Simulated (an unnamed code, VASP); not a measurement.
# The cost of calculations on B2SnSe4

The system is a crystal of composition B2SnSe4. A relaxation of cell and atoms at the r²SCAN+rVV10 level (7 atoms, 8×8×8 k mesh) took 2.0 min in the unnamed code, on 4 threads of an Arm Neoverse V1.

Starting cell: 7 atoms, space group I-42m, edges of 7.741 Å, angles of 144.1°, 144.1° and 51.6°, 22.63 Å³ per atom. Relaxation of cell and atoms, computed with the unnamed code. Settings: plane waves to 500 eV with PAW; an 8×8×8 k mesh; no spin polarisation. r²SCAN+rVV10 took 2.0 min on 4 threads of an Arm Neoverse V1. Result: relaxed volume 22.90 Å³/atom, gap 0.35 eV.

Starting cell: 7 atoms, space group I-42m, edges of 6.811 Å, angles of 131.3°, 131.3° and 71.4°, 24.96 Å³ per atom. Relaxation of cell and atoms, run with VASP 6.6.1. Settings: plane waves to 500 eV with PAW (B, Se, Sn_d); a 6×6×6 k mesh; no spin polarisation; PBEsol. Result: relaxed volume 22.66 Å³/atom, gap 0.23 eV.

The r²SCAN+rVV10 run was launched with `dft run input.yaml --threads 4 --pin off --max-ram 4608MiB --backend cpu --events-out ev --progress --plain --runs-dir out`.

Each time is the wall time of a single run on a shared host, where other jobs can slow it. The unnamed code was a development build of December 2026, and later builds may differ in speed. Gaps are read on the k mesh, which can miss the band edges. Results belong to these settings; their convergence is not shown here.
